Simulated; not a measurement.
# C5H11Al at 2 levels of theory: results, times and hardware

C5H11Al (SMILES C=C(C)C[CH2][AlH2]) has 17 atoms, and is taken here as neutral and with spin multiplicity 1. A run at the r²SCAN-D4/def2-SVP level (143 basis functions) took 2.0 s, on 4 threads of an Arm Neoverse V1. Every run below took under ten seconds.

Neighbour distances: Al–C 2.02 Å, C–C 1.34 to 1.56 Å, Al–H 1.55 to 1.56 Å, C–H 1.08 to 1.10 Å. Single points, computed with an electronic-structure code. Each one ran with 4 threads of an Arm Neoverse V1.
- r²SCAN-D4 (def2-SVP, 143 functions; no search from other starts): 2.0 s; energy −439.17329 hartree
- HF (STO-3G, 45 functions): 0.20 s; energy −432.41475 hartree

No cost ratio is given, since the runs differ in settings.

The r²SCAN-D4/def2-SVP run was launched with `dft run input.yaml --threads 4 --pin off --max-ram 7830MiB --events-out events.jsonl --progress --plain --runs-dir runs`.

Each time is the wall time of a single run on a host shared with other jobs, which makes it rough. The times of the program are those of a development build of December 2026. Unless noted, its times include a search for a lower state from other starts. Results belong to these settings; their convergence is not shown here.
